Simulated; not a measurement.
La3: results and run times by method

La3 has 3 atoms, and is taken here as neutral and with spin multiplicity 2. A run at the CCSD(T)/def2-TZVPD level (129 basis functions) took 43 s, on 4 threads of an Arm Neoverse V2, building on an earlier run. Every run below took under five minutes.

Neighbour distances: La–La 3.24 to 3.30 Å. Single points, run with an electronic-structure code. Settings: unrestricted; no search from other starts; core potential; started from an earlier run. Hardware for each run: 4 threads of an Arm Neoverse V2.

Method        Basis                       Energy (hartree)  Correlation energy (hartree)  Wall time  Notes
PBE-D4        def2-TZVP (120 functions)   −94.65629         –                             12 s
r²SCAN-D4     def2-TZVP (120 functions)   −94.62826         –                             22 s
CAM-B3LYP-D4  def2-TZVP (120 functions)   −94.41052         –                             14 s
r²SCAN0-D4    def2-TZVP (120 functions)   −94.53223         –                             24 s
ωB97X-V       def2-TZVP (120 functions)   −94.42800         –                             67 s
B2PLYP        def2-TZVP (120 functions)   −94.27952         –                             20 s       no frozen orbitals
RPA@PBE       def2-TZVP (120 functions)   −94.20843         −1.00031                      25 s       no frozen orbitals
CCSD(T)       def2-TZVPD (129 functions)  −93.94396         −0.65710                      43 s       no frozen orbitals

No ratio to PBE-D4/def2-TZVP is drawn for the higher levels, because of different settings or a start from an earlier run. ⟨S²⟩ of the unrestricted determinant reaches 3.83, against 0.75 for a pure spin state. The T1 diagnostic reaches 0.087, so coupled cluster is less dependable here than usual.

The CCSD(T)/def2-TZVPD run was launched with:
    dft run in.yaml --threads 4 --pin off --events-out ev --progress --plain --max-ram 3916MiB

Each time is the wall time of a single run on a host shared with other jobs, which makes it rough. The program was a development build of December 2026, and later builds may differ in speed. The results hold for the settings shown, and need not be converged.
